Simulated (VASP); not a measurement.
# The cost of calculations on LuSeBr

The system is a slab of composition LuSeBr. A run at the r²SCAN level (3 atoms, 9×9×1 k mesh) finished in 18 min in VASP, with 1 MPI rank on an AMD EPYC (Zen 5).

Cell: 3 atoms, edges of 3.870, 3.870 and 32.000 Å, angles of 90°, 90° and 120°. Single points with forces and stress, computed with VASP 6.6.1. Settings: a 9×9×1 k mesh; no spin polarisation. Each one ran with 1 MPI rank on an AMD EPYC (Zen 5).

| Method | Basis | Gap (eV) | Largest force (eV/Å) | Wall time | Notes |
| --- | --- | --- | --- | --- | --- |
| PBE-D3(BJ) | PAW (Br, Lu, Se), 520 eV | 2.38 | 0.051 | 3.6 min | also fields on a grid |
| r²SCAN | PAW (Br, Lu, Se), 580 eV | 2.74 | 0.115 | 18 min |  |

No cost ratio is given, since the runs differ in settings. The time of r²SCAN includes a first step with PBE, which took 3.7 min.

Each step of the r²SCAN run was launched with `mpirun -np 1 vasp_std > vasp.out`.

Each time is the wall time of a single run on a host shared with other jobs, which makes it rough. Gaps lie between the cell's highest filled and lowest empty level on the k mesh. The results hold for the settings shown, and need not be converged.
